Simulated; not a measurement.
# CH2SSiSn at 2 levels of theory: results, times and hardware

CH2SSiSn (SMILES C1=[Si]=[SnH][S]1) has 6 atoms, and is taken here as neutral and with spin multiplicity 1. A run at the r²SCAN-D4/def2-SVP level (86 basis functions) finished in 4.5 s, on 1 thread of an Intel Xeon at 2.5 GHz (Skylake/Cascade Lake).

Neighbour distances include: Sn–S 2.52 Å, Sn–Si 2.71 Å, C–S 1.74 Å, Si–C 1.80 Å. Single points, computed with an electronic-structure code. Hardware for each run: 1 thread of an Intel Xeon at 2.5 GHz (Skylake/Cascade Lake).

| Method | Basis | Energy (hartree) | Wall time | Notes |
| --- | --- | --- | --- | --- |
| r²SCAN-D4 | def2-SVP (86 functions) | −940.99506 | 4.5 s | no search from other starts; core potential |
| HF | STO-3G (52 functions) | −6680.52820 | 2.4 s |  |

No ratio is drawn from the two times, since the runs differ in settings.

The r²SCAN-D4/def2-SVP run was launched with `dft run input.yaml --threads 1 --pin off --max-ram 2610MiB --events-out events.jsonl --progress --plain --runs-dir runs`.

Times are wall-clock times, each measured once on a shared host, where other jobs can slow it. The program was a development build of December 2026, and later builds may differ in speed. Unless noted, its times include a search for a lower state from other starts. Results belong to these settings; their convergence is not shown here.
